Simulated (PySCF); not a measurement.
# The cost of calculations on C7H13P

C7H13P (SMILES C=CC1CP1C(C)C) has 21 atoms, and is taken here as neutral and with spin multiplicity 1. An NMR calculation at the PBE0/pcSseg-1 level (208 basis functions) took 30 s in PySCF, on 1 thread of an Arm Neoverse V2.

Neighbour distances: C–P 1.85 to 1.88 Å, C–C 1.34 to 1.52 Å, C–H 1.09 to 1.10 Å. NMR calculations, computed with PySCF 2.14.0 (with in-house routines). Settings: pcSseg-1 (208 functions); density fitting. Each run used 1 thread of an Arm Neoverse V2.

| Method | Mean C shielding (ppm) | Mean H shielding (ppm) | HOMO–LUMO gap (eV) | Wall time | Notes |
| --- | --- | --- | --- | --- | --- |
| PBE0 | 129.1 | 29.15 | 6.59 | 30 s | continuum solvent, cyclohexane |
| WP04 | 116.6 | 29.60 | 5.64 | 31 s |  |

No ratio is drawn from the two times, since the runs differ in settings.

Times are wall-clock times, each measured once on a host shared with other jobs, which makes it rough. The results hold for the settings shown, and need not be converged.
